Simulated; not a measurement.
# What HF and r²SCAN cost for C2H3BSi

C2H3BSi has 7 atoms, and is taken here as neutral and with spin multiplicity 1. A run at the r²SCAN-D4/def2-SVP level (75 basis functions) needed 1.5 s, on 1 thread of an AMD EPYC 7R43 (Zen 3). Every run below took under ten seconds.

Neighbour distances include: Si–C 1.88 Å, B–Si 1.99 Å, C–C 1.38 Å, B–C 1.49 Å. Single points, computed with an electronic-structure code. Each run used 1 thread of an AMD EPYC 7R43 (Zen 3).

| Method | Basis | Energy (hartree) | Wall time | Notes |
| --- | --- | --- | --- | --- |
| r²SCAN-D4 | def2-SVP (75 functions) | −391.99311 | 1.5 s | no search from other starts |
| HF | STO-3G (27 functions) | −386.40986 | 0.18 s |  |

No ratio is drawn from the two times, since the runs differ in settings.

The r²SCAN-D4/def2-SVP run was launched with `dft run input.yaml --threads 1 --pin off --max-ram 2610MiB --events-out events.jsonl --progress --plain --runs-dir runs`.

Times are wall-clock times, each measured once on a host shared with other jobs, which makes it rough. The times of the program are those of a development build of December 2026. Unless noted, its times include a search for a lower state from other starts. Results belong to these settings; their convergence is not shown here.
